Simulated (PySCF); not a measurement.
How long does PBE0 take for Si3AsNH10?

Si3AsNH10 (SMILES N[SiH2][As]([SiH3])[SiH3]) has 15 atoms, and is taken here as neutral and with spin multiplicity 1. A TDDFT calculation at the PBE0/def2-SVPD level (210 basis functions) took 26 s in PySCF, on 1 thread of an Arm Neoverse V2. Every run below took under a minute.

Neighbour distances: Si–As 2.31 to 2.32 Å, Si–N 1.73 Å, Si–H 1.47 to 1.48 Å, N–H 1.01 Å. TDDFT calculations with polarisability, run with PySCF 2.14.0 (with in-house routines). Settings: density fitting. Each one ran with 1 thread of an Arm Neoverse V2.

Method  Basis                      Lowest singlet excitation (eV)  HOMO–LUMO gap (eV)  Wall time  Notes
B97-2   STO-3G (60 functions)      7.44                            8.38                4.1 s      3 singlets and 5 triplets
PBE0    def2-SVPD (210 functions)  5.66                            6.80                26 s       6 singlets and 2 triplets

No ratio is drawn from the two times, since the runs differ in settings.

Each time is the wall time of a single run on a shared host, where other jobs can slow it. The results hold for the settings shown, and need not be converged.
